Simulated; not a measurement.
# The cost of calculations on BBr2F

BBr2F has 4 atoms, and is taken here with a charge of −1 and with spin multiplicity 2. A run at the PBE0/def2-TZVPD level (191 basis functions) finished in 15 s, on 2 threads of an Arm Neoverse V1. Every run below took under five minutes.

Neighbour distances: B–Br 1.90 Å, B–F 1.31 Å. Single point, computed with an electronic-structure code. Settings: def2-TZVPD (191 functions); unrestricted; no search from other starts. PBE0 took 15 s on 2 threads of an Arm Neoverse V1. Result: energy −5272.45064 hartree.

Neighbour distances: B–Br 1.90 Å, B–F 1.31 Å. Single point, run with an electronic-structure code. Settings: def2-TZVPD (191 functions); unrestricted. HF took 77 s on 1 thread of an Arm Neoverse V2. Result: energy −5269.10704 hartree.

The PBE0 run was launched with `dft run input.yaml --threads 2 --pin off --max-ram 5220MiB --events-out events.jsonl --progress --plain --runs-dir runs`.

Each time is the wall time of a single run on a shared host, where other jobs can slow it. The times of the program are those of a development build of December 2026. Unless noted, its times include a search for a lower state from other starts. The results hold for the settings shown, and need not be converged.
